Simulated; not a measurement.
# Timings for PbI2: PBE, RPA@PBE and more

PbI2 has 3 atoms, and is taken here as neutral and with spin multiplicity 5, which need not be its ground state. A run at the RPA@PBE/def2-TZVP level (150 basis functions) finished in 29 s, on 4 threads of an Arm Neoverse V1, building on an earlier run.

Neighbour distances: Pb–I 3.51 Å. Single points, run with an electronic-structure code. Settings: def2-TZVP (150 functions); unrestricted; no search from other starts; core potential; started from an earlier run. Hardware for each run: 4 threads of an Arm Neoverse V1.

| Method | Energy (hartree) | Correlation energy (hartree) | Wall time | Notes |
| --- | --- | --- | --- | --- |
| PBE-D4 | −788.21781 | – | 26 s |  |
| B97M-V | −788.17133 | – | 1.9 min |  |
| r²SCAN-D4 | −788.53323 | – | 75 s |  |
| PBE0-D4 | −788.24001 | – | 23 s |  |
| r²SCAN0-D4 | −788.43079 | – | 57 s |  |
| ωB97M-V | −788.10674 | – | 1.9 min |  |
| PBE-QIDH | −787.70512 | – | 30 s | 12 frozen orbitals |
| MP2 | −786.45436 | −1.30323 | 13 s | 12 frozen orbitals |
| RPA@PBE | −786.76156 | −1.75546 | 29 s | 12 frozen orbitals |

No ratio to PBE-D4 is drawn for the higher levels, because of a start from an earlier run.

The RPA@PBE run was launched with `dft run in.yaml --threads 4 --pin off --events-out ev --progress --plain --max-ram 3916MiB`.

Each time is the wall time of a single run on a host shared with other jobs, which makes it rough. The times of the program are those of a development build of December 2026. The results hold for the settings shown, and need not be converged.
